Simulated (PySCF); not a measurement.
# What OLYP and PBE0 cost for C5H5F3O

C5H5F3O (SMILES C=CCC(=O)C(F)(F)F) has 14 atoms, and is taken here as neutral and with spin multiplicity 1. An NMR calculation at the PBE0/pcSseg-1 level (178 basis functions) needed 24 s in PySCF, on 1 thread of an Arm Neoverse V2. Every run below took under a minute.

Neighbour distances: C–F 1.33 to 1.34 Å, C–O 1.19 Å, C–C 1.32 to 1.56 Å, C–H 1.08 to 1.10 Å. NMR calculations, run with PySCF 2.14.0 (with in-house routines). Settings: density fitting. Each one ran with 1 thread of an Arm Neoverse V2.
- OLYP (pcSseg-0, 91 functions): 12 s; mean C shielding 58.1 ppm, mean H shielding 28.12 ppm, HOMO–LUMO gap 3.77 eV
- PBE0 (pcSseg-1, 178 functions; also field gradients): 24 s; mean C shielding 60.4 ppm, mean H shielding 26.73 ppm, HOMO–LUMO gap 6.36 eV

No cost ratio is given, since the runs differ in settings.

Each time is the wall time of a single run on a shared host, where other jobs can slow it. Results belong to these settings; their convergence is not shown here.
